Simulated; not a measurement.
# MgSi53: results and run times by method

The system is a supercell of composition MgSi53. A run at the HSE06 level (54 atoms, 1×1×1 shifted k mesh) finished in 98 s, on 8 threads of an Intel Xeon Platinum 8559C (Emerald Rapids), building on an earlier run. Every run below took under five minutes.

Cell: 54 atoms, edges of 11.603 Å, angles of 60°, 20.46 Å³ per atom. Single points with forces, run with an electronic-structure code. Settings: spin-polarised; total moment held. Each run used 8 threads of an Intel Xeon Platinum 8559C (Emerald Rapids).
- PBE (plane waves to 420 eV with PAW (an earlier set); 2×2×2 shifted mesh; started from an earlier run; also populations, field gradients and analysis of states): 14 s; no gap, largest force 0.015 eV/Å, net moment 2.00 μB
- r²SCAN (plane waves to 500 eV with PAW (an earlier set); 2×2×2 shifted mesh): 47 s; gap 0.13 eV, largest force 0.063 eV/Å, net moment 2.00 μB
- HSE06 (plane waves to 420 eV with PAW (an earlier set); 1×1×1 shifted mesh; started from an earlier run; also populations, field gradients and analysis of states): 98 s; largest force 0.662 eV/Å

No ratio to PBE is drawn for r²SCAN or HSE06, since the runs differ in settings. At one k point in this cell, the results of HSE06 may be off.

The HSE06 run was launched with `dft run input.yaml --threads 8 --pin off --max-ram 18841MiB --backend cpu --events-out ev --progress --plain --runs-dir out`.

Each time is the wall time of a single run on a shared host, where other jobs can slow it. The times of the program are those of a development build of December 2026. With spin, its times can include a search for a lower state. Gaps lie between the cell's highest filled and lowest empty level on the k mesh. The results hold for the settings shown, and need not be converged.
